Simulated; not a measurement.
# What PBE and BHLYP cost for BNH2ClF2

BNH2ClF2 has 7 atoms, and is taken here as neutral and with spin multiplicity 2. A geometry optimisation at the BHLYP-D4/def2-SVP level (84 basis functions) needed 77 s, on 2 threads of an Arm Neoverse V1. Every run below took under five minutes.

Neighbour distances at the start: B–Cl 1.81 Å, B–F 1.30 Å, N–H 1.02 to 1.03 Å. No bond of normal length joins BClF2 and NH2, which come within 2.94 Å. Geometry optimisation, run with an electronic-structure code. Settings: def2-SVP (84 functions); unrestricted. BHLYP-D4 took 77 s on 2 threads of an Arm Neoverse V1. Result: energy −740.30627 hartree, dipole 2.63 D.

Neighbour distances at the start: B–Cl 1.82 Å, B–F 1.33 Å, N–H 1.04 Å. No bond of normal length joins BClF2 and NH2, which come within 2.94 Å. Geometry optimisation, run with an electronic-structure code. Settings: def2-mTZVP (104 functions); unrestricted. PBE-D4 took 10 s on 4 threads of an Arm Neoverse V1. Result: energy −740.41100 hartree, dipole 2.82 D.

The BHLYP-D4/def2-SVP run was launched with `dft run input.yaml --threads 2 --pin off --max-ram 3072MiB --backend cpu --events-out ev --progress --plain --runs-dir out`.

Each time is the wall time of a single run on a shared host, where other jobs can slow it. The times of the program are those of a development build of December 2026. Unless noted, its times include a search for a lower state from other starts. The results hold for the settings shown, and need not be converged.
